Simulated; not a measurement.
# How long does HSE06 take for Ge48H16Br2?

The system is a slab of composition Ge48H16Br2. A run at the HSE06-D3(BJ) level (66 atoms, 1×1×1 k mesh) took 18 s, on one NVIDIA H100 GPU and 5 threads of an AMD EPYC 7R13 (Zen 3).

Cell: 66 atoms, edges of 11.316, 11.316 and 23.742 Å, angles of 90°. Single points, computed with an electronic-structure code. Settings: a 1×1×1 k mesh; no spin polarisation. Hardware for each run: one NVIDIA H100 GPU and 5 threads of an AMD EPYC 7R13 (Zen 3).

| Method | Basis | Gap (eV) | Largest force (eV/Å) | Wall time | Notes |
| --- | --- | --- | --- | --- | --- |
| LDA | PAW, 420 eV | 0.52 | 0.502 | 2.6 s | also forces |
| PBE | PAW, 420 eV | 0.57 | 0.267 | 3.3 s | also forces |
| r²SCAN | PAW, 500 eV | 0.75 | 0.343 | 6.9 s | also forces |
| HSE06-D3(BJ) | PAW, 420 eV | 1.11 | – | 18 s |  |

No ratio to PBE is drawn for r²SCAN or HSE06-D3(BJ), since the runs differ in settings. From PBE to HSE06-D3(BJ) the gap goes from 0.57 to 1.11 eV.

Times are wall-clock times, each measured once on a shared host, where other jobs can slow it. Other jobs may have used the GPU too. The program was a development build of December 2026, and later builds may differ in speed. Gaps lie between the cell's highest filled and lowest empty level on the k mesh. Results belong to these settings; their convergence is not shown here.
